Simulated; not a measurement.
# Timings for C7H3O7W: PBE, PBE0 and more

C7H3O7W has 18 atoms, and is taken here with a charge of −1 and with spin multiplicity 3, which need not be its ground state. A run at the PBE0-D4/def2-SVP level (243 basis functions) needed 5.5 s, on 4 threads of an Intel Xeon 6975P-C (Granite Rapids), building on an earlier run. Every run below took under a minute.

Neighbour distances include: W–O 2.14 Å, W–C 2.01 to 2.13 Å, C–O 1.17 to 1.31 Å, C–C 1.53 Å. Single points, run with an electronic-structure code. Settings: def2-SVP (243 functions); unrestricted; no search from other starts; core potential; started from an earlier run. Each run used 4 threads of an Intel Xeon 6975P-C (Granite Rapids).

| Method | Energy (hartree) | Wall time |
| --- | --- | --- |
| PBE-D4 | −861.02530 | 6.0 s |
| r²SCAN-D4 | −861.43045 | 11 s |
| PBE0-D4 | −860.91109 | 5.5 s |

No ratio to PBE-D4 is drawn for r²SCAN-D4 or PBE0-D4, because of a start from an earlier run. The highest filled level lies above zero in at least one run, where the extra charge is then held only by the finite basis.

The PBE0-D4 run was launched with `dft run in.yaml --threads 4 --pin off --events-out ev --progress --plain --max-ram 6963MiB`.

Times are wall-clock times, each measured once on a host shared with other jobs, which makes it rough. The times of the program are those of a development build of December 2026. Results belong to these settings; their convergence is not shown here.
